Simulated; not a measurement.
The cost of calculations on AlBSiH5F

AlBSiH5F has 9 atoms, and is taken here with a charge of +1 and with spin multiplicity 2. A run at the CAM-B3LYP/def2-mTZVP level (97 basis functions) finished in 8.0 s, on 2 threads of an Arm Neoverse V1. Every run below took under five minutes.

Neighbour distances include: B–Si 2.05 Å, Al–B 2.17 Å, B–F 1.33 Å, Si–H 1.49 Å. Single point with forces, computed with an electronic-structure code. Settings: def2-mTZVP (97 functions); unrestricted; density fitting. CAM-B3LYP took 8.0 s on 2 threads of an Arm Neoverse V1. Result: energy −659.29515 hartree.

Another geometry was used too. Neighbour distances: B–F 1.66 Å. No bond of normal length joins its 8 pieces, which come within 1.86 Å. The geometry need not be a minimum. Single point with forces, run with an electronic-structure code. Settings: aug-cc-pVTZ (307 functions); restricted open-shell. RPBE took 84 s on 2 threads of an Arm Neoverse V1. Result: energy −659.10137 hartree.

The CAM-B3LYP/def2-mTZVP run was launched with:
    dft run in.yaml --threads 2 --pin off --events-out ev --progress --plain --max-ram 4352MiB

Times are wall-clock times, each measured once on a host shared with other jobs, which makes it rough. The times of the program are those of a development build of December 2026. Unless noted, its times include a search for a lower state from other starts. The results hold for the settings shown, and need not be converged.
